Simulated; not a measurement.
# How long does CCSD(T) take for C8H16O2?

C8H16O2 (SMILES CCCCC(=O)OC(C)C) has 26 atoms, and is taken here as neutral and with spin multiplicity 1. A run at the CCSD(T)/def2-TZVPP level (534 basis functions) needed 1.8 min, on one NVIDIA H100 GPU and 4 threads of an AMD EPYC 7R13 (Zen 3). Every run below took under five minutes.

Neighbour distances: C–O 1.20 to 1.44 Å, C–C 1.50 to 1.52 Å, C–H 1.09 to 1.10 Å. Single points, computed with an electronic-structure code. Each one ran with one NVIDIA H100 GPU and 4 threads of an AMD EPYC 7R13 (Zen 3).

| Method | Basis | Energy (hartree) | Correlation energy (hartree) | HOMO–LUMO gap (eV) | Dipole (D) | Wall time | Notes |
| --- | --- | --- | --- | --- | --- | --- | --- |
| BLYP-D4 | def2-TZVPP (534 functions) | −464.98256 | – | 5.38 | – | 7.0 s |  |
| revPBE-D4 | def2-TZVPP (534 functions) | −465.06202 | – | 5.38 | – | 7.5 s |  |
| B97M-V | def2-TZVPP (534 functions) | −465.11480 | – | 6.19 | – | 14 s |  |
| r²SCAN-D4 | def2-TZVPP (534 functions) | −464.88348 | – | 5.96 | 2.00 | 11 s | also forces |
| HSE06-D4 | def2-TZVPP (534 functions) | −464.58833 | – | 7.34 | – | 9.5 s |  |
| PBE0-D4 | def2-TZVPP (534 functions) | −464.61610 | – | 8.13 | – | 10 s |  |
| ωB97X-V | def2-TZVPP (534 functions) | −465.01444 | – | 12.92 | – | 13 s |  |
| B2PLYP | def2-TZVPP (534 functions) | −464.74752 | – | – | – | 8.5 s | 10 frozen orbitals |
| MP2 | def2-QZVPP (1050 functions) | −464.18414 | −1.96471 | – | – | 11 s | 10 frozen orbitals |
| RPA@PBE | def2-TZVPP (534 functions) | −465.09399 | −3.00216 | – | – | 7.5 s | 10 frozen orbitals |
| CCSD(T) | def2-TZVPP (534 functions) | −464.19610 | −1.99786 | – | – | 1.8 min | 10 frozen orbitals |

No ratio to BLYP-D4/def2-TZVPP is drawn for the higher levels, because of different settings or a GPU on a shared host.

The CCSD(T)/def2-TZVPP run was launched with `dft run in.yaml --threads 4 --pin off --events-out ev --progress --plain --max-ram 66560MiB --backend cuda --devices 0, --max-vram 37GiB`.

Times are wall-clock times, each measured once on a shared host, where other jobs can slow it. Other jobs may have used the GPU too. The program was a development build of December 2026, and later builds may differ in speed. Unless noted, its times include a search for a lower state from other starts. Results belong to these settings; their convergence is not shown here.
